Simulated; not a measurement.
# The cost of calculations on USi2

The system is a crystal of composition USi2. A run at the r²SCAN level (3 atoms, 9×9×6 k mesh) took 2.8 min, on 2 threads of an Intel Xeon Platinum 8259CL (Cascade Lake). Every run below took under five minutes.

Cell: 3 atoms, space group P6/mmm, edges of 3.839, 3.839 and 4.720 Å, angles of 90°, 90° and 120°, 20.08 Å³ per atom. Single points with forces, stress and populations, computed with an electronic-structure code. Settings: spin-polarised.
- LDA (plane waves to 420 eV with PAW; 12×12×8 mesh; also analysis of states): 1.8 min on 1 thread of an Arm Neoverse V1; no gap, pressure −9.4 GPa, net moment 2.31 μB
- r²SCAN (all-electron LAPW; 9×9×6 mesh): 2.8 min on 2 threads of an Intel Xeon Platinum 8259CL (Cascade Lake); no gap, pressure −0.6 GPa, net moment 2.87 μB

No ratio is drawn from the two times, since the runs differ in hardware and settings.

The r²SCAN run was launched with `dft run input.yaml --threads 2 --pin off --max-ram 6144MiB --backend cpu --events-out ev --progress --plain --runs-dir out`.

Times are wall-clock times, each measured once on a shared host, where other jobs can slow it. The times of the program are those of a development build of December 2026. With spin, its times can include a search for a lower state. Some runs may not have reached the lowest state. The results hold for the settings shown, and need not be converged.
